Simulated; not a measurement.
# C12H28O2Si: results and run times by method

C12H28O2Si has 43 atoms, and is taken here as neutral and with spin multiplicity 1. A run at the RPA@PBE/def2-SVP level (354 basis functions) needed 12 s, on one NVIDIA H100 GPU and 2 threads of an AMD EPYC 7R13 (Zen 3), building on an earlier run. Every run below took under a minute.

Neighbour distances include: Si–O 1.66 to 1.67 Å, Si–C 1.88 to 1.89 Å, C–O 1.43 Å, C–C 1.53 Å. Single points, run with an electronic-structure code. Settings: no search from other starts. Each run used one NVIDIA H100 GPU and 2 threads of an AMD EPYC 7R13 (Zen 3).

| Method | Basis | Energy (hartree) | Correlation energy (hartree) | HOMO–LUMO gap (eV) | Wall time | Notes |
| --- | --- | --- | --- | --- | --- | --- |
| PBE-D4 | def2-SVP (354 functions) | −912.69834 | – | 6.14 | 6.0 s | started from an earlier run |
| r²SCAN-D4 | def2-TZVP (639 functions) | −914.06910 | – | 6.64 | 8.0 s | density fitting; started from an earlier run |
| HF | 6-31G (195 functions) | −909.17089 | – | 15.47 | 3.4 s |  |
| B3LYP-D4 | 6-31G (195 functions) | −914.06796 | – | 8.27 | 6.5 s |  |
| PBE0-D4 | def2-SVP (354 functions) | −912.83230 | – | 8.38 | 11 s | started from an earlier run |
| ωB97M-V | def2-TZVP (639 functions) | −914.11770 | – | 11.53 | 12 s | density fitting; started from an earlier run |
| MP2 | def2-SVP (354 functions) | −911.15657 | −2.20547 | – | 6.0 s | 19 frozen orbitals; started from an earlier run |
| RPA@PBE | def2-SVP (354 functions) | −912.46646 | −3.63448 | – | 12 s | 19 frozen orbitals; started from an earlier run |

No ratio to PBE-D4/def2-SVP is drawn for the higher levels, because of different settings or a start from an earlier run.

The RPA@PBE/def2-SVP run was launched with `dft run in.yaml --threads 2 --pin off --events-out ev --progress --plain --max-ram 32768MiB --backend cuda --devices 0, --max-vram 18GiB`.

Times are wall-clock times, each measured once on a shared host, where other jobs can slow it. Other jobs may have used the GPU too. The times of the program are those of a development build of December 2026. The results hold for the settings shown, and need not be converged.
